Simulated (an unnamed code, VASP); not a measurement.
# The cost of calculations on Th2Ga

The system is a crystal of composition Th2Ga.

Cell: 6 atoms, space group I4/mcm, edges of 6.084 Å, angles of 103.3°, 103.3° and 122.6°, 27.74 Å³ per atom. Single points with forces, stress and populations, run with the unnamed code. Settings: a 6×6×6 k mesh; no spin polarisation. Each run used 4 threads of an Arm Neoverse V2.
- LDA (plane waves to 420 eV with PAW): 4.3 s; no gap, pressure −5.1 GPa, largest force 0.041 eV/Å
- PBEsol (plane waves to 420 eV with PAW): 4.8 s; no gap, pressure −3.4 GPa, largest force 0.017 eV/Å
- r²SCAN (plane waves to 500 eV with PAW; also fields on a grid): 10 s; no gap, pressure −0.1 GPa, largest force 0.032 eV/Å

No ratio to LDA is drawn for r²SCAN, since the runs differ in settings.

Another cell: 6 atoms, space group I4/mcm, edges of 6.069 Å, angles of 103.9°, 103.9° and 121.3°, 27.75 Å³ per atom. Single point with forces and stress, run with VASP 6.6.1. Settings: plane waves to 400 eV with PAW (Ga_d, Th); a 3×3×3 k mesh; no spin polarisation. PBE0 result: no gap, pressure 2.0 GPa, largest force 0.072 eV/Å.

Starting cell: 6 atoms, space group I4/mcm, edges of 6.068 Å, angles of 103.3°, 103.3° and 122.6°, 27.52 Å³ per atom. Relaxation at fixed volume, run with the unnamed code. Settings: plane waves to 500 eV with PAW; a 6×6×6 k mesh; no spin polarisation. r²SCAN+rVV10 took 17 s on 8 threads of an Arm Neoverse V2. Result: no gap.

Each step of the PBE0 run was launched with `mpirun -np 1 vasp_std > vasp.out`.

Times are wall-clock times, each measured once on a shared host, where other jobs can slow it. The unnamed code was a development build of December 2026, and later builds may differ in speed. The 3×3×3 mesh is coarse, and a denser one would cost more. Results belong to these settings; their convergence is not shown here.
